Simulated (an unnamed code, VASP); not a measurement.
# The cost of calculations on Zr3C2H

The system is a crystal of composition Zr3C2H. A run at the r²SCAN level (6 atoms, 6×6×2 k mesh) finished in 2.6 min in VASP, with 1 MPI rank on an Intel Xeon.

Cell: 6 atoms, space group P-3m1, edges of 3.360, 3.360 and 8.024 Å, angles of 90°, 90° and 120°, 13.07 Å³ per atom. Single points with forces and stress, computed with VASP 6.6.1. Settings: no spin polarisation.

| Method | Basis | k mesh | Gap (eV) | Pressure (GPa) | Largest force (eV/Å) | Wall time | Hardware |
| --- | --- | --- | --- | --- | --- | --- | --- |
| LDA | PAW (C, H, Zr_sv), 520 eV | 7×7×3 | none | −9.8 | 0.514 | 31 s | 1 MPI rank, Intel Xeon 6975P-C (Granite Rapids) |
| PBEsol | PAW (C, H, Zr_sv), 520 eV | 8×8×3 | none | −6.2 | 0.345 | 47 s | 1 MPI rank, Intel Xeon Platinum 8559C (Emerald Rapids) |
| r²SCAN | PAW (C, H, Zr_sv), 660 eV | 6×6×2 | none | −2.0 | 0.294 | 2.6 min | 1 MPI rank, Intel Xeon |

No ratio to LDA is drawn for r²SCAN, since the runs differ in hardware and settings. The time of r²SCAN includes a first step with PBE, which took 38 s. A busy host probably lengthened the run of LDA.

The starting cell is the same as above. Relaxation of cell and atoms, run with the unnamed code. Settings: plane waves to 500 eV with PAW; a 12×12×6 k mesh; no spin polarisation. r²SCAN result: relaxed volume 12.97 Å³/atom, no gap.

Each step of the r²SCAN (VASP) run was launched with `mpirun -np 1 vasp_std > vasp.out`.

Times are wall-clock times, each measured once on a shared host, where other jobs can slow it. The unnamed code was a development build of December 2026. The results hold for the settings shown, and need not be converged.
